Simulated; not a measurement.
# Timings for C5H8BN: r²SCAN, CCSD(T) and more

C5H8BN (SMILES BC1=CCC=C1N) has 15 atoms, and is taken here as neutral and with spin multiplicity 1. A run at the CCSD(T)/def2-SVP level (138 basis functions) took 78 s, on 2 threads of an Intel Xeon at 2.5 GHz (Skylake/Cascade Lake). Every run below took under five minutes.

Neighbour distances include: C–N 1.38 Å, C–C 1.36 to 1.50 Å, B–C 1.53 Å, N–H 1.01 Å. Single points, computed with an electronic-structure code. Hardware for each run: 2 threads of an Intel Xeon at 2.5 GHz (Skylake/Cascade Lake).
- MP2 (def2-TZVPP, 329 functions; 7 frozen orbitals): 52 s; energy −274.29318 hartree, correlation energy −1.10720 hartree
- CCSD(T) (def2-SVP, 138 functions; 7 frozen orbitals): 78 s; energy −273.88962 hartree, correlation energy −1.00490 hartree

No cost ratio is given, since the runs differ in settings.

Another geometry was used too. Neighbour distances include: C–N 1.38 Å, C–C 1.35 to 1.49 Å, B–C 1.53 Å, N–H 1.01 Å. Single point, computed with an electronic-structure code. Settings: def2-SVP (138 functions); no search from other starts. r²SCAN-D4 took 9.4 s on 2 threads of an Intel Xeon at 2.5 GHz (Skylake/Cascade Lake). Result: energy −274.53008 hartree, HOMO–LUMO gap 2.04 eV.

The CCSD(T)/def2-SVP run was launched with `dft run input.yaml --threads 2 --pin off --max-ram 5220MiB --events-out events.jsonl --progress --plain --runs-dir runs`.

Each time is the wall time of a single run on a host shared with other jobs, which makes it rough. The times of the program are those of a development build of December 2026. Unless noted, its times include a search for a lower state from other starts. Results belong to these settings; their convergence is not shown here.
